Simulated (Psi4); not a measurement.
The cost of calculations on CH4AlCl

CH4AlCl has 7 atoms, and is taken here with a charge of −1 and with spin multiplicity 2. A run at the B3LYP/aug-cc-pVDZ level (113 basis functions) needed 1.8 min in Psi4, on 1 thread of an Intel Xeon Platinum 8223CL (Skylake/Cascade Lake). Every run below took under five minutes.

Neighbour distances: Al–Cl 2.10 Å, Al–C 1.94 Å, Al–H 1.58 Å, C–H 1.09 to 1.10 Å. Single points with forces, run with Psi4 1.11. Settings: aug-cc-pVDZ (113 functions); unrestricted.

Method  Energy (hartree)  Wall time  Hardware
BLYP    −743.17465        61 s       1 thread, Intel Xeon 6975P-C (Granite Rapids)
r²SCAN  −743.12997        3.1 min    1 thread, Intel Xeon Platinum 8223CL (Skylake/Cascade Lake)
B3LYP   −743.25331        1.8 min    1 thread, Intel Xeon Platinum 8223CL (Skylake/Cascade Lake)
PBE0    −742.89558        1.7 min    1 thread, Intel Xeon Platinum 8223CL (Skylake/Cascade Lake)

No ratio to BLYP is drawn for r²SCAN, B3LYP or PBE0, since the runs differ in hardware and settings. The highest filled level lies above zero in at least one run, where the extra charge is then held only by the finite basis.

The B3LYP run was launched with:
    psi4 ch4alcl.inp ch4alcl.out -n 1

Times are wall-clock times, each measured once on a shared host, where other jobs can slow it. The results hold for the settings shown, and need not be converged.
